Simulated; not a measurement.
# What PBE and r²SCAN cost for NiSe2

The system is a crystal of composition NiSe2. A run at the r²SCAN level (12 atoms, 6×6×6 k mesh) finished in 19 s, on 4 threads of an Intel Xeon Platinum 8488C (Sapphire Rapids).

Cell: 12 atoms, space group Pa-3, edges of 5.940 Å, angles of 90°, 17.47 Å³ per atom. Single points with forces, stress and bands on a path, computed with an electronic-structure code. Settings: a 6×6×6 k mesh; no spin polarisation. Each run used 4 threads of an Intel Xeon Platinum 8488C (Sapphire Rapids).

| Method | Basis | Gap (eV) | Pressure (GPa) | Largest force (eV/Å) | Wall time |
| --- | --- | --- | --- | --- | --- |
| PBE | PAW, 420 eV | none | 0.0 | 0.000 | 8.6 s |
| r²SCAN | PAW, 500 eV | none | −1.7 | 0.170 | 19 s |

No cost ratio is given, since the runs differ in settings.

Starting cell: 12 atoms, space group Pa-3, edges of 5.947, 5.947 and 5.946 Å, angles of 90°, 17.52 Å³ per atom. Relaxation of cell and atoms, run with an electronic-structure code. Further output: populations. Settings: plane waves to 500 eV with PAW; a 6×6×6 k mesh; spin-polarised. r²SCAN took 27 min on 4 threads of an Arm Neoverse V1. Result: relaxed volume 18.25 Å³/atom, no gap.

The r²SCAN (single point) run was launched with `dft run input.yaml --threads 4 --pin off --max-ram 10240MiB --backend cpu --events-out ev --progress --plain --runs-dir out`.

Times are wall-clock times, each measured once on a shared host, where other jobs can slow it. The times of the program are those of a development build of December 2026. With spin, its times can include a search for a lower state. Some runs may not have reached the lowest state. Results belong to these settings; their convergence is not shown here.
